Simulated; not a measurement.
# MgCd5O6: results and run times by method

The system is a crystal of composition MgCd5O6. A run at the r²SCAN level (12 atoms, 12×8×4 k mesh) needed 33 s, on 4 threads of an AMD EPYC 9R45 (Zen 5). Every run below took under a minute.

Cell: 12 atoms, space group Pmmm, edges of 3.300, 4.705 and 10.026 Å, angles of 90°, 12.97 Å³ per atom. Single points with forces and stress, run with an electronic-structure code. Settings: no spin polarisation. Each one ran with 4 threads of an AMD EPYC 9R45 (Zen 5).

| Method | Basis | k mesh | Gap (eV) | Pressure (GPa) | Largest force (eV/Å) | Wall time | Notes |
| --- | --- | --- | --- | --- | --- | --- | --- |
| PBE | PAW, 420 eV | 6×4×2 | none | 0.0 | 0.016 | 1.1 s |  |
| r²SCAN | PAW, 500 eV | 12×8×4 | 0.22 | −5.2 | 0.099 | 33 s | also bands on a path, DOS, populations and fields on a grid |

No cost ratio is given, since the runs differ in settings.

The r²SCAN run was launched with `dft run input.yaml --threads 4 --pin off --max-ram 8192MiB --backend cpu --events-out ev --progress --plain --runs-dir out`.

Each time is the wall time of a single run on a host shared with other jobs, which makes it rough. The program was a development build of December 2026, and later builds may differ in speed. Gaps are read on the k mesh, which can miss the band edges. Results belong to these settings; their convergence is not shown here.
